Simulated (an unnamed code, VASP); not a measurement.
# Timings for LuGaP2: PBE, HSE06 and more

The system is a crystal of composition LuGaP2. A run at the HSE06 level (4 atoms, 4×4×2 k mesh) finished in 42 min in VASP, with 1 MPI rank on an AMD EPYC 7R13 (Zen 3).

Cell: 4 atoms, space group P4/mmm, edges of 3.770, 3.770 and 5.539 Å, angles of 90°, 19.68 Å³ per atom. Single points with forces and stress, run with VASP 6.6.1. Settings: plane waves to 520 eV with PAW (Ga_d, Lu, P); no spin polarisation.

| Method | k mesh | Gap (eV) | Pressure (GPa) | Wall time | Hardware | Notes |
| --- | --- | --- | --- | --- | --- | --- |
| PBE | 8×8×6 | none | 1.4 | 53 s | 1 MPI rank, AMD EPYC 9R45 (Zen 5) |  |
| r²SCAN | 8×8×6 | none | 0.1 | 4.2 min | 1 MPI rank, AMD EPYC 9R45 (Zen 5) | also fields on a grid |
| HSE06 | 4×4×2 | none | 1.8 | 42 min | 1 MPI rank, AMD EPYC 7R13 (Zen 3) |  |

No ratio to PBE is drawn for r²SCAN or HSE06, since the runs differ in hardware or settings. The times of r²SCAN and HSE06 include a first step with PBE, which took 44 s and 28 s.

The cell is the same as above. Single points, run with the unnamed code. Settings: no spin polarisation. Each run used 4 threads of an Arm Neoverse N1.

| Method | Basis | k mesh | Gap (eV) | Pressure (GPa) | Notes |
| --- | --- | --- | --- | --- | --- |
| PBE | PAW, 420 eV | 6×6×4 | none | 1.2 | also forces, stress and fields on a grid |
| r²SCAN | PAW, 500 eV | 6×6×4 | none | – | also bands on a path and Wannier functions |
| HSE06 | PAW, 420 eV | 4×4×2 | none | 1.6 | also forces and stress |

No ratio to PBE is drawn for r²SCAN or HSE06, since the runs differ in settings.

Starting cell: 4 atoms, space group P4/mmm, edges of 3.787, 3.787 and 5.570 Å, angles of 90°, 19.97 Å³ per atom. Relaxation of cell and atoms, run with VASP 6.6.1. Settings: plane waves to 600 eV with PAW (Ga_d, Lu, P); a 6×6×4 k mesh; no spin polarisation. r²SCAN took 16 min with 1 MPI rank on an AMD EPYC (Zen 5). Result: relaxed volume 19.73 Å³/atom, no gap.

The time of r²SCAN includes a first step with PBE, which took 40 s.

Each step of the HSE06 (VASP) run was launched with `mpirun -np 1 vasp_std > vasp.out`.

Each time is the wall time of a single run on a host shared with other jobs, which makes it rough. The 4×4×2 mesh is coarse, and a denser one would cost more. The results hold for the settings shown, and need not be converged.
